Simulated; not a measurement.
How long does CCSD(T) take for Si2H5OCl3?

Si2H5OCl3 has 11 atoms, and is taken here as neutral and with spin multiplicity 1. A run at the CCSD(T)/def2-TZVPP level (311 basis functions) took 10 s, on one NVIDIA H100 GPU and 4 threads of an AMD EPYC 7R13 (Zen 3). Every run below took under a minute.

Neighbour distances: Si–Cl 2.02 to 2.03 Å, Si–O 1.60 to 1.65 Å, Si–H 1.48 Å, H–H 0.75 Å. No bond of normal length joins Si2H3OCl3 and H2, which come within 2.81 Å. The geometry need not be a minimum. Single points, computed with an electronic-structure code.

Method     Basis                       Energy (hartree)  Correlation energy (hartree)  HOMO–LUMO gap (eV)  Wall time  Hardware                                            Notes
LDA        def2-TZVPP (311 functions)  −2030.77861       –                             –                   7.0 s      1 × NVIDIA H100 + 4 threads, AMD EPYC 7R13 (Zen 3)
PBE-D4     def2-TZVPP (311 functions)  −2037.19180       –                             –                   6.5 s      1 × NVIDIA H100 + 4 threads, AMD EPYC 7R13 (Zen 3)
B97M-V     def2-TZVPP (311 functions)  −2037.61465       –                             –                   8.5 s      1 × NVIDIA H100 + 4 threads, AMD EPYC 7R13 (Zen 3)
r²SCAN-D4  def2-TZVPP (311 functions)  −2037.96451       –                             –                   8.0 s      1 × NVIDIA H100 + 4 threads, AMD EPYC 7R13 (Zen 3)
HF         STO-3G (55 functions)       −2011.86963       –                             –                   0.30 s     4 threads, AMD EPYC 7R13 (Zen 3)
B3LYP-D4   def2-TZVPP (311 functions)  −2038.24804       –                             –                   5.5 s      1 × NVIDIA H100 + 4 threads, AMD EPYC 7R13 (Zen 3)
PBE0-D4    def2-TZVPP (311 functions)  −2037.36557       –                             8.96                9.0 s      1 × NVIDIA H100 + 4 threads, AMD EPYC 7R13 (Zen 3)
ωB97M-V    def2-TZVPP (311 functions)  −2038.00463       –                             –                   8.5 s      1 × NVIDIA H100 + 4 threads, AMD EPYC 7R13 (Zen 3)
B2PLYP     def2-TZVPP (311 functions)  −2037.46091       –                             –                   11 s       1 × NVIDIA H100 + 4 threads, AMD EPYC 7R13 (Zen 3)  26 frozen orbitals
MP2        def2-QZVPP (557 functions)  −2035.69913       −1.16383                      –                   4.6 s      1 × NVIDIA H100 + 4 threads, AMD EPYC 7R13 (Zen 3)  26 frozen orbitals
RPA@PBE    def2-TZVPP (311 functions)  −2036.16830       −1.77654                      –                   11 s       1 × NVIDIA H100 + 4 threads, AMD EPYC 7R13 (Zen 3)  26 frozen orbitals
CCSD(T)    def2-TZVPP (311 functions)  −2035.65673       −1.18278                      –                   10 s       1 × NVIDIA H100 + 4 threads, AMD EPYC 7R13 (Zen 3)  26 frozen orbitals

No ratio to PBE-D4/def2-TZVPP is drawn for the higher levels, because of different settings or a GPU on a shared host.

The CCSD(T)/def2-TZVPP run was launched with:
    dft run in.yaml --threads 4 --pin off --events-out ev --progress --plain --max-ram 66560MiB --backend cuda --devices 0, --max-vram 37GiB

Each time is the wall time of a single run on a host shared with other jobs, which makes it rough. Other jobs may have used the GPU too. The program was a development build of December 2026, and later builds may differ in speed. Unless noted, its times include a search for a lower state from other starts. Results belong to these settings; their convergence is not shown here.
